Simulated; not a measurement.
# C6H4Si at 2 levels of theory: results, times and hardware

C6H4Si (SMILES C#CC#CC=C=[SiH2]) has 11 atoms, and is taken here as neutral and with spin multiplicity 1. A run at the r²SCAN-D4/def2-SVP level (122 basis functions) took 1.7 s, on 2 threads of an Arm Neoverse V2.

Neighbour distances: Si–C 1.74 Å, C–C 1.21 to 1.40 Å, Si–H 1.46 Å, C–H 1.05 to 1.09 Å. Single points, computed with an electronic-structure code. Each run used 2 threads of an Arm Neoverse V2.

| Method | Basis | Energy (hartree) | HOMO–LUMO gap (eV) | Wall time | Notes |
| --- | --- | --- | --- | --- | --- |
| r²SCAN-D4 | def2-SVP (122 functions) | −519.87412 | 3.14 | 1.7 s | no search from other starts |
| HF | STO-3G (43 functions) | −512.02382 | – | 0.16 s |  |

No cost ratio is given, since the runs differ in settings.

The r²SCAN-D4/def2-SVP run was launched with `dft run input.yaml --threads 2 --pin off --max-ram 5220MiB --events-out events.jsonl --progress --plain --runs-dir runs`.

Each time is the wall time of a single run on a shared host, where other jobs can slow it. The program was a development build of December 2026, and later builds may differ in speed. Unless noted, its times include a search for a lower state from other starts. The results hold for the settings shown, and need not be converged.
